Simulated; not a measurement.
# C39H27F3O9S4 at 3 levels of theory: results, times and hardware

C39H27F3O9S4 has 82 atoms, and is taken here with a charge of −1 and with spin multiplicity 2. A run at the PBE0-D4/def2-TZVP level (1891 basis functions) finished in 36 s, on one NVIDIA H100 GPU and 11 threads of an AMD EPYC 7R13 (Zen 3). Every run below took under five minutes.

Neighbour distances include: C–S 1.75 to 1.76 Å, C–F 1.32 to 1.36 Å, C–O 1.36 to 1.43 Å, C–C 1.36 to 1.52 Å. Single points, run with an electronic-structure code. Settings: def2-TZVP (1891 functions); unrestricted; no search from other starts; density fitting. Each one ran with one NVIDIA H100 GPU and 11 threads of an AMD EPYC 7R13 (Zen 3).

| Method | Energy (hartree) | Wall time | Notes |
| --- | --- | --- | --- |
| PBE-D4 | −4069.26793 | 21 s | started from an earlier run |
| HF | −4055.55369 | 61 s | started from an earlier run |
| PBE0-D4 | −4069.44018 | 36 s |  |

No ratio to PBE-D4 is drawn for PBE0-D4, since the runs differ in settings. ⟨S²⟩ of the unrestricted determinant reaches 3.64, against 0.75 for a pure spin state.

The PBE0-D4 run was launched with `dft run in.yaml --threads 11 --pin off --events-out ev --progress --plain --max-ram 174080MiB --backend cuda --devices 0, --max-vram 75GiB`.

Each time is the wall time of a single run on a host shared with other jobs, which makes it rough. The times of the program are those of a development build of December 2026. Results belong to these settings; their convergence is not shown here.
